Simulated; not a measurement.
# The cost of calculations on MgAlH2

MgAlH2 has 4 atoms, and is taken here with a charge of +1 and with spin multiplicity 5, which need not be its ground state. A run at the CCSD(T)/def2-QZVPP level (193 basis functions) needed 15 s, on 4 threads of an Arm Neoverse V2. Every run below took under a minute.

Neighbour distances: Mg–Al 2.69 Å, Al–H 1.59 to 1.68 Å, Mg–H 1.89 Å. Single points, run with an electronic-structure code.

| Method | Basis | Energy (hartree) | Correlation energy (hartree) | Wall time | Hardware | Notes |
| --- | --- | --- | --- | --- | --- | --- |
| LDA | 6-31G (30 functions) | −441.10438 | – | 0.27 s | 1 thread, AMD EPYC 9R45 (Zen 5) | unrestricted |
| PBE | 6-31G (30 functions) | −442.87327 | – | 0.48 s | 1 thread, AMD EPYC 9R45 (Zen 5) | unrestricted |
| r²SCAN | 6-31G (30 functions) | −443.08906 | – | 0.96 s | 1 thread, AMD EPYC 9R45 (Zen 5) | unrestricted |
| HF | 6-31G (30 functions) | −442.18307 | – | 0.15 s | 1 thread, AMD EPYC 9R45 (Zen 5) | unrestricted |
| B3LYP | 6-31G (30 functions) | −443.17153 | – | 0.69 s | 1 thread, AMD EPYC 9R45 (Zen 5) | unrestricted |
| PBE0 | 6-31G (30 functions) | −442.91517 | – | 0.72 s | 1 thread, AMD EPYC 9R45 (Zen 5) | unrestricted |
| ωB97M-V | 6-31G (30 functions) | −443.07968 | – | 3.1 s | 1 thread, AMD EPYC 9R45 (Zen 5) | unrestricted |
| B2PLYP | 6-31G (30 functions) | −442.88087 | – | 0.57 s | 1 thread, AMD EPYC 9R45 (Zen 5) | 10 frozen orbitals; unrestricted |
| RPA@PBE | 6-31G (30 functions) | −442.26145 | −0.10367 | 0.69 s | 1 thread, AMD EPYC 9R45 (Zen 5) | 10 frozen orbitals; unrestricted |
| CCSD(T) | 6-31G (30 functions) | −442.22038 | −0.03730 | 0.45 s | 1 thread, AMD EPYC 9R45 (Zen 5) | 10 frozen orbitals; unrestricted |
| CCSD(T) | def2-TZVPP (102 functions) | −442.32221 | −0.07694 | 4.7 s | 1 × NVIDIA H100 + 2 threads, AMD EPYC 7R13 (Zen 3) | 10 frozen orbitals; unrestricted |
| CCSD(T) | def2-QZVPP (193 functions) | −442.34293 | −0.08066 | 15 s | 4 threads, Arm Neoverse V2 | 10 frozen orbitals; unrestricted |
| CCSDT | STO-3G (20 functions) | −436.85835 | −0.04797 | 0.93 s | 1 thread, AMD EPYC 9R45 (Zen 5) | 6 frozen orbitals; restricted open-shell |
| CCSDT(Q) | 6-31G (30 functions) | −442.22120 | −0.03812 | 1.4 s | 1 thread, AMD EPYC 9R45 (Zen 5) | 10 frozen orbitals; unrestricted |
| CCSDTQ | 6-31G (30 functions) | −442.22122 | −0.03814 | 6.5 s | 1 thread, AMD EPYC 9R45 (Zen 5) | 10 frozen orbitals; unrestricted |
| full CI | 6-31G (30 functions) | −442.22117 | – | 4.3 s | 1 thread, AMD EPYC 9R45 (Zen 5) | 10 frozen orbitals; restricted open-shell; also forces |

No ratio to PBE/6-31G is drawn for the higher levels, because of different hardware or settings or searches for a lower state. CCSDTQ/6-31G lies 0.84 millihartree below CCSD(T)/6-31G. The T1 diagnostic reaches 0.055, so coupled cluster is less dependable here than usual.

The CCSD(T)/def2-QZVPP run was launched with `dft run in.yaml --threads 4 --pin off --events-out ev --progress --plain --max-ram 9574MiB`.

Each time is the wall time of a single run on a shared host, where other jobs can slow it. Other jobs may have used the GPU too. The times of the program are those of a development build of December 2026. Unless noted, its times include a search for a lower state from other starts. The results hold for the settings shown, and need not be converged.
